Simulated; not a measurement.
# How long does PBE0 take for SnH4O4?

SnH4O4 has 9 atoms, and is taken here as neutral and with spin multiplicity 3, which need not be its ground state. A run at the PBE0-D4/def2-TZVP level (198 basis functions) needed 16 s, on 4 threads of an Arm Neoverse V2.

Neighbour distances: Sn–O 1.97 Å, O–H 0.97 Å. Single points, run with an electronic-structure code. Settings: def2-TZVP (198 functions); unrestricted; no search from other starts; core potential. Each one ran with 4 threads of an Arm Neoverse V2.

| Method | Energy (hartree) | Wall time | Notes |
| --- | --- | --- | --- |
| PBE-D4 | −517.34925 | 3.8 s | started from an earlier run |
| r²SCAN-D4 | −517.58338 | 9.0 s | started from an earlier run |
| PBE0-D4 | −517.31546 | 16 s |  |

No ratio to PBE-D4 is drawn for r²SCAN-D4 or PBE0-D4, because of different settings or a start from an earlier run.

The PBE0-D4 run was launched with `dft run in.yaml --threads 4 --pin off --events-out ev --progress --plain --max-ram 3916MiB`.

Times are wall-clock times, each measured once on a host shared with other jobs, which makes it rough. The program was a development build of December 2026, and later builds may differ in speed. Results belong to these settings; their convergence is not shown here.
